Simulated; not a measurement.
# Timings for C2H9NOSi: LDA, CCSD(T) and more

C2H9NOSi (SMILES CC(O)[SiH2]N) has 14 atoms, and is taken here as neutral and with spin multiplicity 1. A run at the CCSD(T)/def2-TZVPP level (292 basis functions) needed 5.5 min, on 4 threads of an Arm Neoverse V1. Every run below took under ten minutes.

Neighbour distances include: Si–N 1.72 Å, Si–C 1.89 Å, C–O 1.43 Å, C–C 1.52 Å. Single points, computed with an electronic-structure code. Each run used 4 threads of an Arm Neoverse V1.

| Method | Basis | Energy (hartree) | Correlation energy (hartree) | HOMO–LUMO gap (eV) | Dipole (D) | Wall time | Notes |
| --- | --- | --- | --- | --- | --- | --- | --- |
| LDA | def2-TZVPP (292 functions) | −498.29042 | – | 5.42 | – | 1.7 s |  |
| BLYP-D4 | def2-TZVPP (292 functions) | −501.14948 | – | 5.42 | – | 2.8 s |  |
| B97M-V | def2-TZVPP (292 functions) | −501.10982 | – | 6.10 | – | 12 s |  |
| r²SCAN-D4 | def2-TZVPP (292 functions) | −501.07233 | – | 6.34 | 0.96 | 6.5 s | also forces |
| HSE06-D4 | def2-TZVPP (292 functions) | −500.83887 | – | 6.98 | – | 4.2 s |  |
| PBE0-D4 | def2-TZVPP (292 functions) | −500.85764 | – | 7.75 | – | 3.7 s |  |
| r²SCAN0-D4 | def2-TZVPP (292 functions) | −501.04538 | – | 8.32 | – | 6.5 s |  |
| PBE-QIDH | def2-TZVPP (292 functions) | −500.73885 | – | – | – | 8.0 s | 9 frozen orbitals |
| MP2 | def2-QZVPP (568 functions) | −500.36228 | −1.00143 | – | – | 36 s | 9 frozen orbitals |
| RPA@PBE | def2-TZVPP (292 functions) | −500.83067 | −1.54657 | – | – | 7.5 s | 9 frozen orbitals |
| CCSD(T) | def2-TZVPP (292 functions) | −500.36071 | −1.01931 | – | – | 5.5 min | 9 frozen orbitals |

At the same numerical settings on the same kind of machine, PBE-QIDH/def2-TZVPP took about 4.7 times as long as LDA/def2-TZVPP, RPA@PBE/def2-TZVPP about 4.4 times and CCSD(T)/def2-TZVPP about 190 times. No ratio to LDA/def2-TZVPP is drawn for r²SCAN-D4/def2-TZVPP or MP2/def2-QZVPP, since the runs differ in settings.

The CCSD(T)/def2-TZVPP run was launched with `dft run in.yaml --threads 4 --pin off --events-out ev --progress --plain --max-ram 10444MiB`.

Each time is the wall time of a single run on a host shared with other jobs, which makes it rough. The program was a development build of December 2026, and later builds may differ in speed. Unless noted, its times include a search for a lower state from other starts. Results belong to these settings; their convergence is not shown here.
